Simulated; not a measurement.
# How long does CCSD(T) take for GaBGeH?

GaBGeH has 4 atoms, and is taken here with a charge of +1 and with spin multiplicity 1. A run at the CCSD(T)/def2-TZVPP level (141 basis functions) took 36 s, on 2 threads of an Intel Xeon Platinum 8488C (Sapphire Rapids). Every run below took under a minute.

Neighbour distances: Ga–Ge 2.99 Å, B–Ge 2.00 Å, B–H 1.18 Å. Single points, run with an electronic-structure code. Each run used 2 threads of an Intel Xeon Platinum 8488C (Sapphire Rapids).

| Method | Basis | Energy (hartree) | Correlation energy (hartree) | HOMO–LUMO gap (eV) | Wall time | Notes |
| --- | --- | --- | --- | --- | --- | --- |
| PBE0 | def2-TZVPD (154 functions) | −4026.39503 | – | 1.57 | 6.9 s | also forces |
| CCSD(T) | def2-TZVPP (141 functions) | −4024.08564 | −0.52381 | – | 36 s | 19 frozen orbitals |

No ratio is drawn from the two times, since the runs differ in settings.

Another geometry was used too. Neighbour distances: Ga–Ge 2.99 Å, B–Ge 1.90 Å, B–H 1.16 Å. Single point, computed with an electronic-structure code. Settings: def2-SVP (83 functions); no search from other starts. r²SCAN-D4 took 1.4 s on 2 threads of an Intel Xeon Platinum 8488C (Sapphire Rapids). Result: energy −4026.36191 hartree, HOMO–LUMO gap 0.12 eV.

The CCSD(T)/def2-TZVPP run was launched with `dft run input.yaml --threads 2 --pin off --max-ram 4350MiB --events-out events.jsonl --progress --plain --runs-dir runs`.

Each time is the wall time of a single run on a shared host, where other jobs can slow it. The times of the program are those of a development build of December 2026. Unless noted, its times include a search for a lower state from other starts. Results belong to these settings; their convergence is not shown here.
